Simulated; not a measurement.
# How long does HSE06 take for BaY2F8?

The system is a crystal of composition BaY2F8. A run at the HSE06 level (11 atoms, 4×4×4 k mesh) finished in 64 s, on one NVIDIA H100 GPU and 2 threads of an AMD EPYC 7R13 (Zen 3).

Cell: 11 atoms, space group C2/m, edges of 6.303, 6.303 and 4.267 Å, angles of 95.4°, 95.4° and 112.8°, 14.00 Å³ per atom. Single points with forces, stress and bands on a path, computed with an electronic-structure code. Settings: no spin polarisation. Hardware for each run: one NVIDIA H100 GPU and 2 threads of an AMD EPYC 7R13 (Zen 3).
- PBE (plane waves to 420 eV with PAW; 4×4×6 mesh): 9.3 s; gap 7.30 eV, pressure 3.0 GPa, largest force 0.079 eV/Å
- r²SCAN (plane waves to 500 eV with PAW; 4×4×6 mesh): 10 s; gap 7.98 eV, pressure 0.0 GPa, largest force 0.001 eV/Å
- HSE06 (plane waves to 420 eV with PAW; 4×4×4 mesh; also fields on a grid): 64 s; gap 9.50 eV, pressure 0.5 GPa, largest force 0.084 eV/Å
- PBE0 (plane waves to 420 eV with PAW; 4×4×4 mesh): 62 s; gap 10.28 eV, pressure 0.4 GPa, largest force 0.084 eV/Å

No ratio to PBE is drawn for r²SCAN, HSE06 or PBE0, since the runs differ in settings.

Starting cell: 11 atoms, space group C2/m, edges of 6.365, 6.365 and 4.318 Å, angles of 95.3°, 95.3° and 112.7°, 14.47 Å³ per atom. Relaxation of cell and atoms, run with an electronic-structure code. Settings: plane waves to 500 eV with PAW; a 4×4×6 k mesh; no spin polarisation. r²SCAN took 34 s on one NVIDIA H100 GPU and 2 threads of an AMD EPYC 7R13 (Zen 3). Result: relaxed volume 14.00 Å³/atom, gap 7.98 eV.

Each time is the wall time of a single run on a shared host, where other jobs can slow it. Other jobs may have used the GPU too. The times of the program are those of a development build of December 2026. Gaps are read on the k mesh, which can miss the band edges. The results hold for the settings shown, and need not be converged.
